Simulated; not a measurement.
# The cost of calculations on GePO

GePO has 3 atoms, and is taken here with a charge of +1 and with spin multiplicity 3, which need not be its ground state. A run at the CCSDT(Q)/cc-pVDZ level (59 basis functions) needed 53 s, on 1 thread of an Arm Neoverse V1. Every run below took under a minute.

Neighbour distances: Ge–O 1.78 Å, P–O 1.60 Å. Single points, run with an electronic-structure code. Settings: unrestricted.

| Method | Basis | Energy (hartree) | Correlation energy (hartree) | Wall time | Hardware | Notes |
| --- | --- | --- | --- | --- | --- | --- |
| PBE | cc-pVDZ (59 functions) | −2492.70598 | – | 4.8 s | 1 thread, Arm Neoverse V1 |  |
| B97M-V | cc-pVDZ (59 functions) | −2492.73769 | – | 18 s | 1 thread, Arm Neoverse V1 |  |
| r²SCAN | cc-pVDZ (59 functions) | −2493.16784 | – | 13 s | 1 thread, Arm Neoverse V1 |  |
| HF | cc-pVDZ (59 functions) | −2490.67470 | – | 2.8 s | 1 thread, Arm Neoverse V1 |  |
| B3LYP | cc-pVDZ (59 functions) | −2493.30839 | – | 3.0 s | 1 thread, Arm Neoverse V1 |  |
| PBE0 | cc-pVDZ (59 functions) | −2492.76937 | – | 3.2 s | 1 thread, Arm Neoverse V1 |  |
| ωB97M-V | cc-pVDZ (59 functions) | −2493.09074 | – | 16 s | 1 thread, Arm Neoverse V1 |  |
| B2PLYP | cc-pVDZ (59 functions) | −2492.64200 | – | 6.0 s | 1 thread, Arm Neoverse V1 | 20 frozen orbitals |
| MP2 | 6-31G* (69 functions) | −2490.71068 | −0.31310 | 6.0 s | 1 thread, Arm Neoverse V1 | 20 frozen orbitals |
| RPA@PBE | cc-pVDZ (59 functions) | −2491.16739 | −0.54935 | 9.0 s | 1 thread, Arm Neoverse V1 | 20 frozen orbitals |
| CCSD(T) | cc-pVDZ (59 functions) | −2491.03217 | −0.35747 | 12 s | 1 thread, Arm Neoverse V1 | 20 frozen orbitals |
| CCSD(T) | cc-pVTZ (107 functions) | −2491.23429 | −0.44299 | 20 s | 1 × NVIDIA H100 + 2 threads, AMD EPYC 7R13 (Zen 3) | 20 frozen orbitals; also forces |
| CCSDT(Q) | cc-pVDZ (59 functions) | −2491.03617 | −0.36146 | 53 s | 1 thread, Arm Neoverse V1 | 20 frozen orbitals |

No ratio to PBE/cc-pVDZ is drawn for the higher levels, because of different hardware or settings or searches for a lower state. CCSDT(Q)/cc-pVDZ lies 4.00 millihartree below CCSD(T)/cc-pVDZ. The T1 diagnostic reaches 0.057, so coupled cluster is less dependable here than usual.

The CCSDT(Q)/cc-pVDZ run was launched with `dft run in.yaml --threads 1 --pin off --events-out ev --progress --plain --max-ram 2393MiB`.

Each time is the wall time of a single run on a host shared with other jobs, which makes it rough. Other jobs may have used the GPU too. The program was a development build of December 2026, and later builds may differ in speed. Unless noted, its times include a search for a lower state from other starts. The results hold for the settings shown, and need not be converged.
